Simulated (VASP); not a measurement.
# What PBE and HSE06 cost for SrAuS

The system is a crystal of composition SrAuS. A run at the HSE06 level (6 atoms, 2×2×2 k mesh) needed 20 min in VASP, with 1 MPI rank on an Intel Xeon Platinum 8259CL (Cascade Lake).

Cell: 6 atoms, space group Cmcm, edges of 4.954, 4.954 and 6.231 Å, angles of 90°, 90° and 101.5°, 24.98 Å³ per atom. Single points with forces and stress, computed with VASP 6.6.1. Settings: no spin polarisation.

| Method | Basis | k mesh | Gap (eV) | Pressure (GPa) | Largest force (eV/Å) | Wall time | Hardware |
| --- | --- | --- | --- | --- | --- | --- | --- |
| PBE | PAW (Au, S, Sr_sv), 500 eV | 7×7×6 | none | 8.3 | 4.034 | 3.0 min | 1 MPI rank, AMD EPYC (Zen 5) |
| HSE06 | PAW (Au, S, Sr_sv), 400 eV | 2×2×2 | none | 6.0 | 3.646 | 20 min | 1 MPI rank, Intel Xeon Platinum 8259CL (Cascade Lake) |

No ratio is drawn from the two times, since the runs differ in hardware and settings. The forces show that the atoms are well away from equilibrium. The time of HSE06 includes a first step with PBE, which took 40 s.

Each step of the HSE06 run was launched with `mpirun -np 1 vasp_std > vasp.out`.

Each time is the wall time of a single run on a shared host, where other jobs can slow it. The 2×2×2 mesh is coarse, and a denser one would cost more. The results hold for the settings shown, and need not be converged.
